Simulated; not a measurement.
# Timings for C8H20HfO4: PBE and PBE0

C8H20HfO4 has 33 atoms, and is taken here with a charge of −1 and with spin multiplicity 2. A run at the PBE0-D4/def2-SVP level (300 basis functions) took 1.8 min, on 4 threads of an Arm Neoverse V1. Every run below took under five minutes.

Neighbour distances include: Hf–O 1.98 to 2.55 Å, Hf–C 2.23 to 3.09 Å, C–O 1.38 to 1.44 Å, C–C 1.52 Å. Single points, run with an electronic-structure code. Settings: def2-SVP (300 functions); unrestricted; no search from other starts; core potential. Each one ran with 4 threads of an Arm Neoverse V1.
- PBE-D4 (started from an earlier run): 23 s; energy −664.66834 hartree
- PBE0-D4: 1.8 min; energy −664.67870 hartree

No cost ratio is given, since the runs differ in settings. The highest filled level lies above zero in at least one run, where the extra charge is then held only by the finite basis.

The PBE0-D4 run was launched with `dft run in.yaml --threads 4 --pin off --events-out ev --progress --plain --max-ram 6963MiB`.

Times are wall-clock times, each measured once on a host shared with other jobs, which makes it rough. The program was a development build of December 2026, and later builds may differ in speed. The results hold for the settings shown, and need not be converged.
